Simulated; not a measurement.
What r²SCAN and PBE0 cost for C2H10BNO

C2H10BNO (SMILES CO[BH-](C)[NH3+]) has 15 atoms, and is taken here as neutral and with spin multiplicity 3, which need not be its ground state. A run at the PBE0/def2-SVPD level (183 basis functions) finished in 18 s, on 2 threads of an Intel Xeon at 2.7 GHz. Every run below took under a minute.

Neighbour distances include: C–O 1.39 Å, B–O 1.43 Å, B–N 1.73 Å, B–C 1.61 Å. Single point, run with an electronic-structure code. Settings: def2-SVPD (183 functions); unrestricted. PBE0 took 18 s on 2 threads of an Intel Xeon at 2.7 GHz. Result: energy −236.44950 hartree.

Another geometry was used too. Neighbour distances include: C–O 1.39 Å, B–O 1.42 Å, B–N 1.79 Å, B–C 1.61 Å. Single point, computed with an electronic-structure code. Settings: def2-SVP (120 functions); unrestricted; no search from other starts. r²SCAN-D4 took 4.8 s on 2 threads of an Intel Xeon at 2.7 GHz. Result: energy −236.55007 hartree.

The PBE0/def2-SVPD run was launched with:
    dft run input.yaml --threads 2 --pin off --max-ram 4350MiB --events-out events.jsonl --progress --plain --runs-dir runs

Times are wall-clock times, each measured once on a shared host, where other jobs can slow it. The program was a development build of December 2026, and later builds may differ in speed. Unless noted, its times include a search for a lower state from other starts. Results belong to these settings; their convergence is not shown here.
